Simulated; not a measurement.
# Timings for C2H7CdNS: PBE, CCSD(T) and more

C2H7CdNS (SMILES C[N](C)[Cd][SH]) has 12 atoms, and is taken here as neutral and with spin multiplicity 1. A run at the CCSD(T)/def2-TZVPP level (289 basis functions) finished in 10 s, on one NVIDIA H100 GPU and 2 threads of an AMD EPYC 7R13 (Zen 3).

Neighbour distances include: Cd–S 2.33 Å, Cd–N 2.00 Å, C–N 1.44 Å, S–H 1.34 Å. Single points, computed with an electronic-structure code. Settings: core potential. Hardware for each run: one NVIDIA H100 GPU and 2 threads of an AMD EPYC 7R13 (Zen 3).

| Method | Basis | Energy (hartree) | Correlation energy (hartree) | HOMO–LUMO gap (eV) | Dipole (D) | Wall time | Notes |
| --- | --- | --- | --- | --- | --- | --- | --- |
| PBE-D4 | def2-TZVPP (289 functions) | −700.86913 | – | 2.81 | 1.33 | 3.1 s | also forces |
| r²SCAN-D4 | def2-TZVPP (289 functions) | −701.15863 | – | 3.24 | 1.39 | 4.2 s | also forces |
| B3LYP-D4 | def2-TZVPP (289 functions) | −701.30343 | – | 4.37 | 1.25 | 4.6 s | also forces |
| PBE0-D4 | def2-TZVPP (289 functions) | −700.90591 | – | 4.83 | – | 3.3 s |  |
| ωB97X-V | def2-TZVPP (289 functions) | −701.07751 | – | 9.08 | – | 5.5 s |  |
| B2PLYP | def2-TZVPP (289 functions) | −700.87659 | – | – | – | 3.9 s | 8 frozen orbitals |
| MP2 | def2-QZVPP (539 functions) | −700.34376 | −1.60334 | – | – | 4.9 s | 8 frozen orbitals |
| CCSD(T) | def2-TZVPP (289 functions) | −700.24937 | −1.53055 | – | – | 10 s | 8 frozen orbitals |

No ratio to PBE-D4/def2-TZVPP is drawn for the higher levels, because of different settings or a GPU on a shared host.

The CCSD(T)/def2-TZVPP run was launched with `dft run in.yaml --threads 2 --pin off --events-out ev --progress --plain --max-ram 22528MiB --backend cuda --devices 0, --max-vram 18GiB`.

Times are wall-clock times, each measured once on a shared host, where other jobs can slow it. Other jobs may have used the GPU too. The times of the program are those of a development build of December 2026. Unless noted, its times include a search for a lower state from other starts. The results hold for the settings shown, and need not be converged.
